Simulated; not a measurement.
# How long does r²SCAN take for C2H7FGaN?

C2H7FGaN (SMILES [CH3][Ga]([F])[CH2]N) has 12 atoms, and is taken here as neutral and with spin multiplicity 1. A run at the r²SCAN-D4/def2-SVP level (123 basis functions) finished in 4.8 s, on 2 threads of an AMD EPYC (Zen 3). Every run below took under ten seconds.

Neighbour distances include: Ga–F 1.77 Å, Ga–C 2.06 to 2.08 Å, C–N 1.45 Å, N–H 1.02 Å. Single points, run with an electronic-structure code. Each run used 2 threads of an AMD EPYC (Zen 3).
- r²SCAN-D4 (def2-SVP, 123 functions; no search from other starts): 4.8 s; energy −2159.34752 hartree, HOMO–LUMO gap 4.07 eV
- HF (STO-3G, 45 functions): 0.81 s; energy −2131.51976 hartree

No cost ratio is given, since the runs differ in settings.

The r²SCAN-D4/def2-SVP run was launched with `dft run input.yaml --threads 2 --pin off --max-ram 5220MiB --events-out events.jsonl --progress --plain --runs-dir runs`.

Times are wall-clock times, each measured once on a shared host, where other jobs can slow it. The times of the program are those of a development build of December 2026. Unless noted, its times include a search for a lower state from other starts. Results belong to these settings; their convergence is not shown here.
